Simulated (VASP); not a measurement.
# Mg7TiH16 at 2 levels of theory: results, times and hardware

The system is a periodic cell of composition Mg7TiH16. A run at the r²SCAN level (24 atoms, 6×6×6 k mesh) took 4.5 min in VASP, on one NVIDIA H100 GPU and 1 MPI rank on an AMD EPYC 7R13 (Zen 3). Every run below took under ten minutes.

Cell: 24 atoms, space group Fm-3m, edges of 6.659 Å, angles of 60°, 8.70 Å³ per atom. Single points with forces, stress, populations and field gradients, computed with VASP 6.6.1. Settings: a 6×6×6 k mesh; spin-polarised.

| Method | Basis | Gap (eV) | Pressure (GPa) | Largest force (eV/Å) | Net moment (μB) | Wall time | Hardware |
| --- | --- | --- | --- | --- | --- | --- | --- |
| PBE | PAW (H, Mg, Ti_sv), 520 eV | none | −0.7 | 0.056 | 1.69 | 8.3 min | 1 MPI rank, Intel Xeon Platinum 8375C (Ice Lake) |
| r²SCAN | PAW (H, Mg, Ti_sv), 580 eV | none | −1.7 | 0.135 | 1.86 | 4.5 min | 1 × NVIDIA H100 + 1 MPI rank, AMD EPYC 7R13 (Zen 3) |

No ratio is drawn from the two times, since the runs differ in hardware and settings. The time of r²SCAN includes a first step with PBE, which took 88 s. A busy host probably lengthened the run of r²SCAN.

Each step of the r²SCAN run was launched with `mpirun -np 1 vasp_std > vasp.out`.

Each time is the wall time of a single run on a shared host, where other jobs can slow it. Other jobs may have used the GPU too. Results belong to these settings; their convergence is not shown here.
